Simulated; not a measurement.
# Timings for RuSi11N16: PBE, HSE06 and more

The system is a supercell of composition RuSi11N16 with a charge of +1 per cell. A run at the HSE06 level (28 atoms, 1×1×1 shifted k mesh) needed 40 s, on 8 threads of an AMD EPYC 7R43 (Zen 3), building on an earlier run. Every run below took under a minute.

Cell: 28 atoms, edges of 7.663, 7.663 and 5.852 Å, angles of 90°, 90° and 120°, 10.63 Å³ per atom. Single points with forces, run with an electronic-structure code. Settings: a 1×1×1 shifted k mesh; spin-polarised; total moment held. Hardware for each run: 8 threads of an AMD EPYC 7R43 (Zen 3).
- LDA (plane waves to 420 eV with PAW (an earlier set)): 5.1 s; gap 0.44 eV, largest force 0.330 eV/Å, net moment 1.00 μB
- PBE (plane waves to 550 eV with PAW (an earlier set)): 5.9 s; gap 0.58 eV, largest force 0.026 eV/Å, net moment 1.00 μB
- r²SCAN (plane waves to 500 eV with PAW (an earlier set)): 10 s; gap 0.82 eV, largest force 0.176 eV/Å, net moment 1.00 μB
- HSE06 (plane waves to 420 eV with PAW (an earlier set); started from an earlier run; also populations, field gradients and analysis of states): 40 s; gap 2.04 eV, largest force 0.559 eV/Å, net moment 1.00 μB

No ratio to PBE is drawn for r²SCAN or HSE06, since the runs differ in settings. From LDA to HSE06 the gap goes from 0.44 to 2.04 eV.

The HSE06 run was launched with `dft run input.yaml --threads 8 --pin off --max-ram 18841MiB --backend cpu --events-out ev --progress --plain --runs-dir out`.

Times are wall-clock times, each measured once on a shared host, where other jobs can slow it. The times of the program are those of a development build of December 2026. With spin, its times can include a search for a lower state. Gaps lie between the cell's highest filled and lowest empty level on the k mesh. The 1×1×1 mesh is coarse, and a denser one would cost more. Results belong to these settings; their convergence is not shown here.
